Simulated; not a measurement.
# What PBE and CCSD(T) cost for C2H3NO

C2H3NO has 7 atoms, and is taken here with a charge of +1 and with spin multiplicity 2. A run at the CCSD(T)/def2-TZVPP level (166 basis functions) finished in 2.4 min, on 2 threads of an Arm Neoverse V1. Every run below took under five minutes.

Neighbour distances: C–O 1.35 to 1.47 Å, C–N 1.28 to 1.46 Å, C–C 1.84 Å, C–H 1.09 Å. Single points, computed with an electronic-structure code. Settings: unrestricted. Hardware for each run: 2 threads of an Arm Neoverse V1.

| Method | Basis | Energy (hartree) | Correlation energy (hartree) | Wall time | Notes |
| --- | --- | --- | --- | --- | --- |
| PBE-D4 | def2-TZVPP (166 functions) | −207.38839 | – | 15 s |  |
| r²SCAN-D4 | def2-TZVPP (166 functions) | −207.51081 | – | 18 s |  |
| B3LYP-D4 | def2-TZVPP (166 functions) | −207.62414 | – | 9.0 s |  |
| PBE0-D4 | def2-TZVPP (166 functions) | −207.38901 | – | 9.0 s |  |
| ωB97M-V | def2-TZVPP (166 functions) | −207.55148 | – | 30 s |  |
| B2PLYP | def2-TZVPP (166 functions) | −207.45990 | – | 10 s | 4 frozen orbitals |
| MP2 | def2-QZVPP (318 functions) | −207.20232 | −0.72629 | 55 s | 4 frozen orbitals |
| CCSD(T) | def2-TZVPP (166 functions) | −207.21490 | −0.74791 | 2.4 min | 4 frozen orbitals |

No ratio to PBE-D4/def2-TZVPP is drawn for the higher levels, because of different settings or searches for a lower state. ⟨S²⟩ of the unrestricted determinant reaches 0.94, against 0.75 for a pure spin state.

The CCSD(T)/def2-TZVPP run was launched with `dft run in.yaml --threads 2 --pin off --events-out ev --progress --plain --max-ram 4352MiB`.

Each time is the wall time of a single run on a host shared with other jobs, which makes it rough. The times of the program are those of a development build of December 2026. Unless noted, its times include a search for a lower state from other starts. The results hold for the settings shown, and need not be converged.
